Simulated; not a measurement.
# B17AsO27: results and run times by method

The system is a supercell of composition B17AsO27 with a charge of +1 per cell. A run at the HSE06 level (45 atoms, 1×1×1 shifted k mesh) finished in 52 s, on 8 threads of an Intel Xeon Platinum 8559C (Emerald Rapids), building on an earlier run.

Cell: 45 atoms, edges of 7.531, 7.531 and 8.366 Å, angles of 90°, 90° and 120°, 9.13 Å³ per atom. Single points with forces, computed with an electronic-structure code. Settings: a 1×1×1 shifted k mesh; spin-polarised; total moment held. Hardware for each run: 8 threads of an Intel Xeon Platinum 8559C (Emerald Rapids).
- LDA (plane waves to 420 eV with PAW (an earlier set)): 4.3 s; gap 0.52 eV, largest force 0.321 eV/Å, net moment 1.00 μB
- r²SCAN (plane waves to 500 eV with PAW (an earlier set)): 9.7 s; gap 1.27 eV, largest force 0.636 eV/Å, net moment 1.00 μB
- HSE06 (plane waves to 420 eV with PAW (an earlier set); started from an earlier run; also populations, field gradients and analysis of states): 52 s; gap 2.17 eV, largest force 0.927 eV/Å, net moment 1.00 μB

No ratio to LDA is drawn for r²SCAN or HSE06, since the runs differ in settings. The gap is 1.65 eV wider with HSE06 than with LDA.

The HSE06 run was launched with `dft run input.yaml --threads 8 --pin off --max-ram 19783MiB --backend cpu --events-out ev --progress --plain --runs-dir out`.

Times are wall-clock times, each measured once on a shared host, where other jobs can slow it. The program was a development build of December 2026, and later builds may differ in speed. With spin, its times can include a search for a lower state. Gaps lie between the cell's highest filled and lowest empty level on the k mesh. The 1×1×1 mesh is coarse, and a denser one would cost more. The results hold for the settings shown, and need not be converged.
